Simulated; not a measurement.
Timings for Ti2MnCo: PBE and r²SCAN

The system is a crystal of composition Ti2MnCo. A relaxation of cell and atoms at the r²SCAN level (4 atoms, 14×14×14 k mesh) finished in 3.9 min, on 1 thread of an Arm Neoverse V2.

Starting cell: 4 atoms, space group Fm-3m, edges of 4.180 Å, angles of 60°, 12.91 Å³ per atom. Relaxations of cell and atoms, computed with an electronic-structure code. Settings: a 14×14×14 k mesh.

Method  Basis        Relaxed volume (Å³/atom)  Gap (eV)  Net moment (μB)  Wall time  Hardware                                       Notes
PBE     PAW, 420 eV  13.06                     none      –                15 s       1 thread, Intel Xeon 6975P-C (Granite Rapids)  no spin polarisation
r²SCAN  PAW, 500 eV  12.89                     none      0.16             3.9 min    1 thread, Arm Neoverse V2                      spin-polarised; also populations

No cost ratio is given, since the runs differ in hardware and settings.

The r²SCAN run was launched with:
    dft run input.yaml --threads 1 --pin off --max-ram 2560MiB --backend cpu --events-out ev --progress --plain --runs-dir out

Times are wall-clock times, each measured once on a shared host, where other jobs can slow it. The times of the program are those of a development build of December 2026. With spin, its times can include a search for a lower state. Some runs may not have reached the lowest state. The results hold for the settings shown, and need not be converged.
